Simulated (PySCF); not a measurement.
The cost of calculations on C6H5F3

C6H5F3 (SMILES C=CC#CCC(F)(F)F) has 14 atoms, and is taken here as neutral and with spin multiplicity 1. An NMR calculation at the PBE0/pcSseg-1 level (178 basis functions) needed 26 s in PySCF, on 1 thread of an AMD EPYC 7B13 (Zen 3). Every run below took under five minutes.

Neighbour distances: C–F 1.34 to 1.35 Å, C–C 1.20 to 1.52 Å, C–H 1.08 to 1.09 Å. NMR calculations, computed with PySCF 2.14.0 (with in-house routines). Settings: density fitting. Each one ran with 1 thread of an AMD EPYC 7B13 (Zen 3).

Method  Basis                         Mean C shielding (ppm)  Mean H shielding (ppm)  HOMO–LUMO gap (eV)  Wall time  Notes
BLYP    IGLO-II (228 functions)       79.9                    27.29                   4.21                23 s       continuum solvent, chloroform
PBE0    pcSseg-1 (178 functions)      85.7                    26.78                   6.22                26 s       also field gradients and fields on a grid
ωB97X   ANO-RCC-VDZP (151 functions)  96.6                    26.67                   10.72               62 s       continuum solvent, chloroform; also field gradients

No ratio to BLYP/IGLO-II is drawn for PBE0/pcSseg-1 or ωB97X/ANO-RCC-VDZP, since the runs differ in settings.

Times are wall-clock times, each measured once on a host shared with other jobs, which makes it rough. Results belong to these settings; their convergence is not shown here.
